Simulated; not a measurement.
# The cost of calculations on C3HBeZn

C3HBeZn has 6 atoms, and is taken here as neutral and with spin multiplicity 2. A run at the r²SCAN-D4/def2-SVP level (87 basis functions) finished in 2.5 s, on 2 threads of an Intel Xeon Platinum 8375C (Ice Lake). Every run below took under a minute.

Neighbour distances include: Zn–C 2.15 Å, Be–Zn 2.31 Å, C–C 1.37 to 1.47 Å, Be–C 1.70 Å. Single points, computed with an electronic-structure code. Settings: unrestricted. Hardware for each run: 2 threads of an Intel Xeon Platinum 8375C (Ice Lake).
- r²SCAN-D4 (def2-SVP, 87 functions; no search from other starts): 2.5 s; energy −1908.37659 hartree
- HF (STO-3G, 39 functions): 14 s; energy −1884.47061 hartree

No cost ratio is given, since the runs differ in settings. ⟨S²⟩ of the unrestricted determinant reaches 2.63, against 0.75 for a pure spin state.

The r²SCAN-D4/def2-SVP run was launched with `dft run input.yaml --threads 2 --pin off --max-ram 4350MiB --events-out events.jsonl --progress --plain --runs-dir runs`.

Each time is the wall time of a single run on a shared host, where other jobs can slow it. The program was a development build of December 2026, and later builds may differ in speed. Unless noted, its times include a search for a lower state from other starts. Results belong to these settings; their convergence is not shown here.
